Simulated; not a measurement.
What r²SCAN and HSE06 cost for Ga32As31Cl

The system is a supercell of composition Ga32As31Cl. A run at the HSE06 level (64 atoms, 1×1×1 shifted k mesh) needed 90 s, on one NVIDIA H100 GPU and 4 threads of an AMD EPYC 7R13 (Zen 3). Every run below took under five minutes.

Cell: 64 atoms, edges of 11.320 Å, angles of 90°, 22.67 Å³ per atom. Single points with forces, populations and analysis of states, run with an electronic-structure code. Settings: a 1×1×1 shifted k mesh; no spin polarisation; symmetry off. Hardware for each run: one NVIDIA H100 GPU and 4 threads of an AMD EPYC 7R13 (Zen 3).

Method  Basis        Gap (eV)  Largest force (eV/Å)  Wall time  Notes
r²SCAN  PAW, 500 eV  0.42      0.066                 21 s
HSE06   PAW, 420 eV  –         0.081                 90 s       also fields on a grid

No cost ratio is given, since the runs differ in settings. At one k point in this cell, the results of HSE06 may be off.

The HSE06 run was launched with:
    dft run in.yaml --threads 4 --pin off --max-ram 61750MiB --runs-dir r --events-out ev --progress --plain --backend cuda --devices 0, --max-vram 37GiB

Each time is the wall time of a single run on a host shared with other jobs, which makes it rough. Other jobs may have used the GPU too. The times of the program are those of a development build of December 2026. Gaps lie between the cell's highest filled and lowest empty level on the k mesh. The results hold for the settings shown, and need not be converged.
